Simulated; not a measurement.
How long does CCSD(T) take for CH6AlInO2?

CH6AlInO2 has 11 atoms, and is taken here as neutral and with spin multiplicity 1. A run at the CCSD(T)/def2-TZVPP level (269 basis functions) finished in 5.2 min, on 4 threads of an Arm Neoverse V1.

Neighbour distances include: In–Al 2.62 Å, In–O 2.49 Å, Al–O 1.73 Å, C–O 1.35 to 1.44 Å. Single points, computed with an electronic-structure code. Settings: core potential. Each run used 4 threads of an Arm Neoverse V1.

Method     Basis                       Energy (hartree)  Correlation energy (hartree)  HOMO–LUMO gap (eV)  Dipole (D)  Wall time  Notes
LDA        def2-TZVPP (269 functions)  −622.00960        –                             3.40                –           1.6 s
revPBE-D4  def2-TZVPP (269 functions)  −624.79456        –                             3.51                –           2.6 s
B97M-V     def2-TZVPP (269 functions)  −624.74569        –                             3.82                –           13 s
r²SCAN-D4  def2-TZVPP (269 functions)  −624.78876        –                             3.91                2.71        6.0 s      also forces
HSE06-D4   def2-TZVPP (269 functions)  −624.50437        –                             4.43                –           4.3 s
PBE0-D4    def2-TZVPP (269 functions)  −624.52185        –                             5.18                –           3.8 s
ωB97X-V    def2-TZVPP (269 functions)  −624.71955        –                             9.16                –           11 s
PBE-QIDH   def2-TZVPP (269 functions)  −624.19579        –                             –                   –           8.0 s      12 frozen orbitals
MP2        def2-QZVPP (503 functions)  −623.61085        −1.26268                      –                   –           28 s       12 frozen orbitals
RPA@PBE    def2-TZVPP (269 functions)  −623.85639        −1.60197                      –                   –           9.0 s      12 frozen orbitals
CCSD(T)    def2-TZVPP (269 functions)  −623.41354        −1.08283                      –                   –           5.2 min    12 frozen orbitals

With matching settings and hardware, PBE-QIDH/def2-TZVPP took about 5.0 times as long as LDA/def2-TZVPP, RPA@PBE/def2-TZVPP about 5.6 times and CCSD(T)/def2-TZVPP about 200 times. No ratio to LDA/def2-TZVPP is drawn for r²SCAN-D4/def2-TZVPP or MP2/def2-QZVPP, since the runs differ in settings.

The CCSD(T)/def2-TZVPP run was launched with:
    dft run in.yaml --threads 4 --pin off --events-out ev --progress --plain --max-ram 10444MiB

Times are wall-clock times, each measured once on a host shared with other jobs, which makes it rough. The times of the program are those of a development build of December 2026. Unless noted, its times include a search for a lower state from other starts. Results belong to these settings; their convergence is not shown here.
